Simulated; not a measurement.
C2H8OSn: results and run times by method

C2H8OSn has 12 atoms, and is taken here as neutral and with spin multiplicity 1. A run at the r²SCAN-D4/def2-SVP level (108 basis functions) took 2.2 s, on 2 threads of an Arm Neoverse V1.

Neighbour distances include: Sn–O 2.54 Å, Sn–C 2.27 Å, C–O 1.41 Å, Sn–H 1.83 Å. Single points, computed with an electronic-structure code. Each one ran with 2 threads of an Arm Neoverse V1.

Method     Basis                     Energy (hartree)  Wall time  Notes
r²SCAN-D4  def2-SVP (108 functions)  −370.37989        2.2 s      no search from other starts; core potential
HF         STO-3G (50 functions)     −6116.54478       0.54 s

No cost ratio is given, since the runs differ in settings.

The r²SCAN-D4/def2-SVP run was launched with:
    dft run input.yaml --threads 2 --pin off --max-ram 4350MiB --events-out events.jsonl --progress --plain --runs-dir runs

Each time is the wall time of a single run on a host shared with other jobs, which makes it rough. The times of the program are those of a development build of December 2026. Unless noted, its times include a search for a lower state from other starts. The results hold for the settings shown, and need not be converged.
